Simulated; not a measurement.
# How long does MP2 take for C3B?

C3B (SMILES [C]1=C2[C+]=[B-]12) has 4 atoms, and is taken here as neutral and with spin multiplicity 2. A run at the MP2/def2-TZVPP level (124 basis functions) needed 47 s, on 1 thread of an Intel Xeon Platinum 8259CL (Cascade Lake). Every run below took under a minute.

Neighbour distances: C–C 1.39 Å, B–C 1.55 to 1.93 Å. Single points, computed with an electronic-structure code. Settings: unrestricted. Each run used 1 thread of an Intel Xeon Platinum 8259CL (Cascade Lake).

| Method | Basis | Energy (hartree) | Correlation energy (hartree) | Dipole (D) | Wall time | Notes |
| --- | --- | --- | --- | --- | --- | --- |
| PBE0 | def2-TZVPD (148 functions) | −138.67957 | – | 0.69 | 47 s | also forces |
| MP2 | def2-TZVPP (124 functions) | −138.43610 | −0.42091 | – | 47 s | 4 frozen orbitals |

No ratio is drawn from the two times, since the runs differ in settings. ⟨S²⟩ of the unrestricted determinant reaches 2.24, against 0.75 for a pure spin state.

Another geometry was used too. Neighbour distances: C–C 1.38 Å, B–C 1.49 to 1.95 Å. Single point, computed with an electronic-structure code. Settings: def2-SVP (56 functions); unrestricted; no search from other starts. r²SCAN-D4 took 2.2 s on 1 thread of an Intel Xeon Platinum 8259CL (Cascade Lake). Result: energy −138.62114 hartree.

⟨S²⟩ of the unrestricted determinant reaches 1.40, against 0.75 for a pure spin state.

The MP2/def2-TZVPP run was launched with `dft run input.yaml --threads 1 --pin off --max-ram 2610MiB --events-out events.jsonl --progress --plain --runs-dir runs`.

Times are wall-clock times, each measured once on a host shared with other jobs, which makes it rough. The times of the program are those of a development build of December 2026. Unless noted, its times include a search for a lower state from other starts. Results belong to these settings; their convergence is not shown here.
